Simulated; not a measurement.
# YC2 at 2 levels of theory: results, times and hardware

The system is a crystal of composition YC2. A relaxation of cell and atoms at the r²SCAN level (6 atoms, 4×4×6 k mesh) took 1.7 min, on 1 thread of a virtual AMD Turin (Zen 5).

Starting cell: 6 atoms, space group Pnnm, edges of 4.982, 5.134 and 3.353 Å, angles of 90°, 14.29 Å³ per atom. Relaxations of cell and atoms, run with an electronic-structure code. Settings: a 4×4×6 k mesh; no spin polarisation.

| Method | Basis | Relaxed volume (Å³/atom) | Gap (eV) | Wall time | Hardware |
| --- | --- | --- | --- | --- | --- |
| PBE | PAW, 420 eV | 14.59 | none | 58 s | 1 thread, Arm Neoverse V2 |
| r²SCAN | PAW, 500 eV | 14.56 | none | 1.7 min | 1 thread, virtual AMD Turin (Zen 5) |

No cost ratio is given, since the runs differ in hardware and settings.

The r²SCAN run was launched with `dft run input.yaml --threads 1 --pin off --max-ram 3072MiB --backend cpu --events-out ev --progress --plain --runs-dir out`.

Each time is the wall time of a single run on a host shared with other jobs, which makes it rough. The program was a development build of December 2026, and later builds may differ in speed. Results belong to these settings; their convergence is not shown here.
